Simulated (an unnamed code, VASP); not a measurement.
# Ca4Pb4Se4S4 at 3 levels of theory: results, times and hardware

The system is an interface cell of composition Ca4Pb4Se4S4. A run at the HSE06 level (16 atoms, 4×4×1 k mesh) finished in 1.8 min in the unnamed code, on 4 threads of an Intel Xeon Platinum 8259CL (Cascade Lake).

Cell: 16 atoms, edges of 4.249, 4.249 and 23.828 Å, angles of 90°. Single points with fields on a grid, computed with the unnamed code. Settings: no spin polarisation. Each run used 4 threads of an Intel Xeon Platinum 8259CL (Cascade Lake).
- r²SCAN (plane waves to 500 eV with PAW (an earlier set); 6×6×1 mesh; also forces): 24 s; gap 1.37 eV, largest force 0.041 eV/Å
- HSE06 (plane waves to 420 eV with PAW (an earlier set); 4×4×1 mesh): 1.8 min; gap 1.60 eV

No ratio is drawn from the two times, since the runs differ in settings.

The cell is the same as above. Single points with forces and stress, run with VASP 6.6.1. Settings: a 6×6×1 k mesh; no spin polarisation. Hardware for each run: 1 MPI rank on an Intel Xeon.
- PBE (plane waves to 400 eV with PAW (Ca_sv, Pb_d, S, Se)): gap 1.11 eV, largest force 0.010 eV/Å
- r²SCAN (plane waves to 440 eV with PAW (Ca_sv, Pb_d, S, Se)): gap 1.38 eV, largest force 0.047 eV/Å

r²SCAN includes a first step with PBE.

The HSE06 run was launched with `dft run input.yaml --threads 4 --pin off --max-ram 12288MiB --backend cpu --events-out ev --progress --plain --runs-dir out`.

Times are wall-clock times, each measured once on a host shared with other jobs, which makes it rough. The times of the unnamed code are those of a development build of December 2026. Gaps lie between the cell's highest filled and lowest empty level on the k mesh. Results belong to these settings; their convergence is not shown here.
